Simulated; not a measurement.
# How long does CCSD(T) take for CH3CuSi?

CH3CuSi (SMILES C=[SiH][Cu]) has 6 atoms, and is taken here as neutral and with spin multiplicity 1. A run at the CCSD(T)/def2-TZVP level (131 basis functions) finished in 28 s, on 2 threads of an Arm Neoverse V2. Every run below took under a minute.

Neighbour distances: Cu–Si 2.19 Å, Si–C 1.72 Å, Si–H 1.49 Å, C–H 1.08 to 1.09 Å. Single points, computed with an electronic-structure code. Hardware for each run: 2 threads of an Arm Neoverse V2.

| Method | Basis | Energy (hartree) | Correlation energy (hartree) | HOMO–LUMO gap (eV) | Dipole (D) | Wall time | Notes |
| --- | --- | --- | --- | --- | --- | --- | --- |
| PBE0 | def2-TZVPD (155 functions) | −1969.48085 | – | 3.79 | 3.76 | 4.8 s | also forces |
| CCSD(T) | def2-TZVP (131 functions) | −1968.36362 | −0.92676 | – | – | 28 s | 11 frozen orbitals |

No cost ratio is given, since the runs differ in settings.

Another geometry was used too. Neighbour distances: Cu–Si 2.24 Å, Si–C 1.76 Å, Si–H 1.49 Å, C–H 1.08 Å. Single point, run with an electronic-structure code. Settings: def2-SVP (78 functions); no search from other starts. r²SCAN-D4 took 1.6 s on 2 threads of an Arm Neoverse V2. Result: energy −1969.43690 hartree, HOMO–LUMO gap 2.27 eV.

The CCSD(T)/def2-TZVP run was launched with `dft run input.yaml --threads 2 --pin off --max-ram 4350MiB --events-out events.jsonl --progress --plain --runs-dir runs`.

Times are wall-clock times, each measured once on a host shared with other jobs, which makes it rough. The program was a development build of December 2026, and later builds may differ in speed. Unless noted, its times include a search for a lower state from other starts. Results belong to these settings; their convergence is not shown here.
